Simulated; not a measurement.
# How long does CCSD(T) take for Si2H3O2F?

Si2H3O2F (SMILES O[SiH2]O[Si]F) has 8 atoms, and is taken here as neutral and with spin multiplicity 1. A run at the CCSD(T)/def2-SVP level (93 basis functions) finished in 5.7 s, on 1 thread of an Intel Xeon 6975P-C (Granite Rapids). Every run below took under ten seconds.

Neighbour distances: Si–F 1.66 Å, Si–O 1.65 to 1.69 Å, Si–H 1.48 to 1.49 Å, O–H 0.97 Å. Single points, computed with an electronic-structure code. Each run used 1 thread of an Intel Xeon 6975P-C (Granite Rapids).
- MP2 (def2-TZVPP, 219 functions; 13 frozen orbitals): 5.1 s; energy −830.04761 hartree, correlation energy −0.94337 hartree
- CCSD(T) (def2-SVP, 93 functions; 13 frozen orbitals): 5.7 s; energy −829.33906 hartree, correlation energy −0.77736 hartree

No cost ratio is given, since the runs differ in settings.

Another geometry was used too. Neighbour distances: Si–F 1.65 Å, Si–O 1.60 to 1.64 Å, Si–H 1.45 to 1.46 Å, O–H 0.96 Å. Single point, computed with an electronic-structure code. Settings: def2-SVP (93 functions); no search from other starts. r²SCAN-D4 took 1.4 s on 1 thread of an Intel Xeon 6975P-C (Granite Rapids). Result: energy −830.68279 hartree, HOMO–LUMO gap 4.42 eV.

The CCSD(T)/def2-SVP run was launched with `dft run input.yaml --threads 1 --pin off --max-ram 2610MiB --events-out events.jsonl --progress --plain --runs-dir runs`.

Each time is the wall time of a single run on a host shared with other jobs, which makes it rough. The program was a development build of December 2026, and later builds may differ in speed. Unless noted, its times include a search for a lower state from other starts. Results belong to these settings; their convergence is not shown here.
